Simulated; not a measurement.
# Timings for BGeSiH6F: HF and r²SCAN

BGeSiH6F has 10 atoms, and is taken here as neutral and with spin multiplicity 1. A run at the r²SCAN-D4/def2-SVP level (108 basis functions) needed 1.8 s, on 2 threads of an Arm Neoverse V2.

Neighbour distances include: Ge–Si 2.42 Å, Si–F 1.76 Å, B–F 1.54 Å, Ge–H 1.62 Å. Single points, computed with an electronic-structure code. Each one ran with 2 threads of an Arm Neoverse V2.

| Method | Basis | Energy (hartree) | Wall time | Notes |
| --- | --- | --- | --- | --- |
| r²SCAN-D4 | def2-SVP (108 functions) | −2494.21961 | 1.8 s | no search from other starts |
| HF | STO-3G (43 functions) | −2463.23941 | 0.16 s |  |

No cost ratio is given, since the runs differ in settings.

The r²SCAN-D4/def2-SVP run was launched with `dft run input.yaml --threads 2 --pin off --max-ram 4350MiB --events-out events.jsonl --progress --plain --runs-dir runs`.

Times are wall-clock times, each measured once on a shared host, where other jobs can slow it. The times of the program are those of a development build of December 2026. Unless noted, its times include a search for a lower state from other starts. Results belong to these settings; their convergence is not shown here.
